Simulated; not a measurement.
How long does r²SCAN take for TlBr?

The system is a sheet of composition TlBr. A run at the r²SCAN level (2 atoms, 6×6×1 k mesh) took 93 s, on 1 thread of an Arm Neoverse V2. Every run below took under five minutes.

Cell: 2 atoms, edges of 5.456, 5.456 and 26.109 Å, angles of 90°, 90° and 120°. Single points with forces, stress, bands on a path, DOS, Bader charges and populations, run with an electronic-structure code. Settings: a 6×6×1 k mesh; no spin polarisation. Hardware for each run: 1 thread of an Arm Neoverse V2.

Method  Basis        Gap (eV)  Wall time  Notes
PBE     PAW, 420 eV  3.20      50 s
r²SCAN  PAW, 500 eV  3.63      93 s       also fields on a grid

No ratio is drawn from the two times, since the runs differ in settings.

The r²SCAN run was launched with:
    dft run input.yaml --threads 1 --pin off --max-ram 2560MiB --backend cpu --events-out ev --progress --plain --runs-dir out

Times are wall-clock times, each measured once on a shared host, where other jobs can slow it. The times of the program are those of a development build of December 2026. Gaps are read on the k mesh, which can miss the band edges. The results hold for the settings shown, and need not be converged.
